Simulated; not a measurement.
# What PBE and PBE0 cost for Ge3S6

Ge3S6 has 9 atoms, and is taken here with a charge of −1 and with spin multiplicity 2. A run at the PBE0-D4/def2-TZVP level (366 basis functions) finished in 2.7 min, on 4 threads of an Arm Neoverse V1.

Neighbour distances: Ge–S 2.02 to 2.21 Å. Single points, run with an electronic-structure code. Settings: def2-TZVP (366 functions); unrestricted; no search from other starts. Hardware for each run: 4 threads of an Arm Neoverse V1.

| Method | Energy (hartree) | Wall time | Notes |
| --- | --- | --- | --- |
| PBE-D4 | −8618.62461 | 78 s | started from an earlier run |
| PBE0-D4 | −8618.94440 | 2.7 min |  |

No cost ratio is given, since the runs differ in settings.

The PBE0-D4 run was launched with `dft run in.yaml --threads 4 --pin off --events-out ev --progress --plain --max-ram 6963MiB`.

Each time is the wall time of a single run on a shared host, where other jobs can slow it. The program was a development build of December 2026, and later builds may differ in speed. Results belong to these settings; their convergence is not shown here.
